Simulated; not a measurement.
C5H9NS: results and run times by method

C5H9NS (SMILES CC1(C)CNC1=S) has 16 atoms, and is taken here as neutral and with spin multiplicity 1. A run at the CCSD(T)/def2-SVP level (147 basis functions) took 28 s, on 4 threads of an Arm Neoverse V2. Every run below took under a minute.

Neighbour distances include: C–S 1.63 Å, C–N 1.35 to 1.45 Å, C–C 1.52 to 1.56 Å, N–H 1.01 Å. Single points, run with an electronic-structure code. Hardware for each run: 4 threads of an Arm Neoverse V2.

Method   Basis                       Energy (hartree)  Correlation energy (hartree)  Wall time  Notes
MP2      def2-TZVPP (354 functions)  −647.85906        −1.21944                      8.7 s      11 frozen orbitals
CCSD(T)  def2-SVP (147 functions)    −647.32132        −1.09229                      28 s       11 frozen orbitals

No cost ratio is given, since the runs differ in settings.

Another geometry was used too. Neighbour distances include: C–S 1.62 Å, C–N 1.34 to 1.45 Å, C–C 1.52 to 1.55 Å, N–H 1.01 Å. Single point, computed with an electronic-structure code. Settings: def2-SVP (147 functions); no search from other starts. r²SCAN-D4 took 1.9 s on 4 threads of an Arm Neoverse V2. Result: energy −648.39711 hartree.

The CCSD(T)/def2-SVP run was launched with:
    dft run input.yaml --threads 4 --pin off --max-ram 7830MiB --events-out events.jsonl --progress --plain --runs-dir runs

Times are wall-clock times, each measured once on a shared host, where other jobs can slow it. The times of the program are those of a development build of December 2026. Unless noted, its times include a search for a lower state from other starts. The results hold for the settings shown, and need not be converged.
